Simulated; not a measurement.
# Al2SiH6O5: results and run times by method

Al2SiH6O5 has 14 atoms, and is taken here as neutral and with spin multiplicity 1. A run at the CCSD(T)/def2-TZVPP level (365 basis functions) needed 6.5 s, on one NVIDIA H100 GPU and 4 threads of an AMD EPYC 7R13 (Zen 3).

Neighbour distances include: Al–Si 2.90 Å, Al–Al 2.54 Å, Si–O 1.60 Å, Al–O 1.68 to 1.95 Å. The geometry need not be a minimum. Single points, computed with an electronic-structure code. Each run used one NVIDIA H100 GPU and 4 threads of an AMD EPYC 7R13 (Zen 3).

| Method | Basis | Energy (hartree) | Correlation energy (hartree) | HOMO–LUMO gap (eV) | Wall time | Notes |
| --- | --- | --- | --- | --- | --- | --- |
| BLYP-D4 | def2-TZVPP (365 functions) | −1154.66457 | – | – | 2.6 s |  |
| PBE-D4 | def2-TZVPP (365 functions) | −1153.87369 | – | – | 2.4 s |  |
| B97M-V | def2-TZVPP (365 functions) | −1154.38988 | – | – | 2.8 s |  |
| r²SCAN-D4 | def2-TZVPP (365 functions) | −1154.44705 | – | – | 2.2 s |  |
| B3LYP-D4 | def2-TZVPP (365 functions) | −1154.78336 | – | – | 2.0 s |  |
| PBE0-D4 | def2-TZVPP (365 functions) | −1153.94745 | – | 7.55 | 1.9 s |  |
| ωB97M-V | def2-TZVPP (365 functions) | −1154.54465 | – | – | 2.4 s |  |
| PBE-QIDH | def2-TZVPP (365 functions) | −1153.64132 | – | – | 2.6 s | 20 frozen orbitals |
| MP2 | def2-QZVPP (675 functions) | −1152.83851 | −1.59357 | – | 3.4 s | 20 frozen orbitals |
| RPA@PBE | def2-TZVPP (365 functions) | −1153.38522 | −2.29132 | – | 3.2 s | 20 frozen orbitals |
| CCSD(T) | def2-TZVPP (365 functions) | −1152.75388 | −1.55210 | – | 6.5 s | 20 frozen orbitals |

No ratio to PBE-D4/def2-TZVPP is drawn for the higher levels, because of different settings or a GPU on a shared host.

The CCSD(T)/def2-TZVPP run was launched with `dft run in.yaml --threads 4 --pin off --events-out ev --progress --plain --max-ram 46080MiB --backend cuda --devices 0, --max-vram 37GiB`.

Each time is the wall time of a single run on a shared host, where other jobs can slow it. Other jobs may have used the GPU too. The program was a development build of December 2026, and later builds may differ in speed. Unless noted, its times include a search for a lower state from other starts. The results hold for the settings shown, and need not be converged.
